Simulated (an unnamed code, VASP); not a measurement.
# Timings for Ba3Hf3Zr3Pb3O18: HSE06 and more

The system is an interface cell of composition Ba3Hf3Zr3Pb3O18. A run at the HSE06 level (30 atoms, 4×4×1 k mesh) finished in 6.5 min in the unnamed code, on 4 threads of an Intel Xeon at 2.5 GHz (Skylake/Cascade Lake).

Cell: 30 atoms, edges of 4.158, 4.158 and 24.884 Å, angles of 90°. Single points with fields on a grid, run with the unnamed code. Settings: no spin polarisation. Hardware for each run: 4 threads of an Intel Xeon at 2.5 GHz (Skylake/Cascade Lake).

| Method | Basis | k mesh | Gap (eV) | Largest force (eV/Å) | Wall time | Notes |
| --- | --- | --- | --- | --- | --- | --- |
| r²SCAN | PAW (an earlier set), 500 eV | 6×6×1 | 3.18 | 0.069 | 99 s | also forces |
| HSE06 | PAW (an earlier set), 420 eV | 4×4×1 | 3.98 | – | 6.5 min |  |

No ratio is drawn from the two times, since the runs differ in settings.

The cell is the same as above. Single points with forces and stress, computed with VASP 6.6.1. Settings: a 6×6×1 k mesh; no spin polarisation. Each run used 1 MPI rank on an AMD EPYC (Zen 5).

| Method | Basis | Gap (eV) | Largest force (eV/Å) | Notes |
| --- | --- | --- | --- | --- |
| PBEsol | PAW (Ba_sv, Hf_pv, O, Pb_d, Zr_sv), 520 eV | 2.62 | 0.182 | also fields on a grid |
| r²SCAN | PAW (Ba_sv, Hf_pv, O, Pb_d, Zr_sv), 580 eV | 3.15 | 0.270 |  |

The HSE06 run was launched with `dft run input.yaml --threads 4 --pin off --max-ram 12288MiB --backend cpu --events-out ev --progress --plain --runs-dir out`.

Each time is the wall time of a single run on a shared host, where other jobs can slow it. The unnamed code was a development build of December 2026, and later builds may differ in speed. Gaps lie between the cell's highest filled and lowest empty level on the k mesh. Results belong to these settings; their convergence is not shown here.
